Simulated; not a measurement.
Timings for Hg2TeSe: PBE, HSE06 and more

The system is a crystal of composition Hg2TeSe. A run at the HSE06 level (4 atoms, 4×4×2 k mesh) finished in 43 s, on 4 threads of an Arm Neoverse V1. Every run below took under a minute.

Cell: 4 atoms, space group P-4m2, edges of 4.522, 4.522 and 6.356 Å, angles of 90°, 32.49 Å³ per atom. Single points, computed with an electronic-structure code. Settings: no spin polarisation.

Method  Basis        k mesh  Gap (eV)  Pressure (GPa)  Wall time  Hardware                          Notes
PBE     PAW, 420 eV  4×4×4   none      1.6             3.8 s      4 threads, Arm Neoverse V1        also forces, stress and fields on a grid
r²SCAN  PAW, 500 eV  4×4×4   none      –               16 s       4 threads, AMD EPYC 7R43 (Zen 3)  also bands on a path and Wannier functions
HSE06   PAW, 420 eV  4×4×2   none      0.0             43 s       4 threads, Arm Neoverse V1        also forces and stress

No ratio to PBE is drawn for r²SCAN or HSE06, since the runs differ in hardware or settings.

The HSE06 run was launched with:
    dft run input.yaml --threads 4 --pin off --max-ram 3686MiB --backend cpu --events-out ev --progress --plain --runs-dir out

Each time is the wall time of a single run on a shared host, where other jobs can slow it. The program was a development build of December 2026, and later builds may differ in speed. The 4×4×2 mesh is coarse, and a denser one would cost more. Results belong to these settings; their convergence is not shown here.
